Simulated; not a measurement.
BGeNH5 at 6 levels of theory: results, times and hardware

BGeNH5 has 8 atoms, and is taken here with a charge of +1 and with spin multiplicity 1. A run at the CCSD(T)/def2-TZVPP level (180 basis functions) needed 90 s, on 2 threads of an Arm Neoverse N1. Every run below took under five minutes.

Neighbour distances: Ge–N 1.75 Å, B–Ge 2.10 Å, N–H 1.01 Å, B–H 1.19 to 1.28 Å. Single points, run with an electronic-structure code. Settings: def2-TZVPP (180 functions). Each run used 2 threads of an Arm Neoverse N1.

Method     Energy (hartree)  Correlation energy (hartree)  HOMO–LUMO gap (eV)  Wall time  Notes
PBE-D4     −2158.91640       –                             –                   3.2 s
r²SCAN-D4  −2159.27761       –                             –                   6.5 s
B3LYP-D4   −2159.40327       –                             –                   4.9 s
PBE0-D4    −2158.97465       –                             5.99                4.3 s
ωB97M-V    −2159.17552       –                             –                   15 s
CCSD(T)    −2157.75709       −0.60593                      –                   90 s       11 frozen orbitals

With matching settings and hardware, r²SCAN-D4 took about 2.0 times as long as PBE-D4, ωB97M-V about 4.7 times and CCSD(T) about 28 times.

The CCSD(T) run was launched with:
    dft run in.yaml --threads 2 --pin off --events-out ev --progress --plain --max-ram 4352MiB

Times are wall-clock times, each measured once on a shared host, where other jobs can slow it. The program was a development build of December 2026, and later builds may differ in speed. Unless noted, its times include a search for a lower state from other starts. The results hold for the settings shown, and need not be converged.
